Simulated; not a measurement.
Timings for C5H4F4: r²SCAN, CCSD(T) and more

C5H4F4 (SMILES C=C(C=CF)C(F)(F)F) has 13 atoms, and is taken here as neutral and with spin multiplicity 1. A run at the CCSD(T)/def2-SVP level (146 basis functions) needed 45 s, on 4 threads of an Arm Neoverse V2.

Neighbour distances: C–F 1.34 to 1.36 Å, C–C 1.35 to 1.52 Å, C–H 1.10 Å. Single points, run with an electronic-structure code. Hardware for each run: 4 threads of an Arm Neoverse V2.

Method   Basis                       Energy (hartree)  Correlation energy (hartree)  Wall time  Notes
MP2      def2-TZVPP (335 functions)  −591.41147        −1.77993                      8.4 s      9 frozen orbitals
CCSD(T)  def2-SVP (146 functions)    −590.39036        −1.47113                      45 s       9 frozen orbitals

No cost ratio is given, since the runs differ in settings.

Another geometry was used too. Neighbour distances: C–F 1.33 to 1.35 Å, C–C 1.33 to 1.51 Å, C–H 1.08 Å. Single point, run with an electronic-structure code. Settings: def2-SVP (146 functions); no search from other starts. r²SCAN-D4 took 1.6 s on 4 threads of an Arm Neoverse V2. Result: energy −591.54738 hartree.

The CCSD(T)/def2-SVP run was launched with:
    dft run input.yaml --threads 4 --pin off --max-ram 7830MiB --events-out events.jsonl --progress --plain --runs-dir runs

Times are wall-clock times, each measured once on a host shared with other jobs, which makes it rough. The program was a development build of December 2026, and later builds may differ in speed. Unless noted, its times include a search for a lower state from other starts. The results hold for the settings shown, and need not be converged.
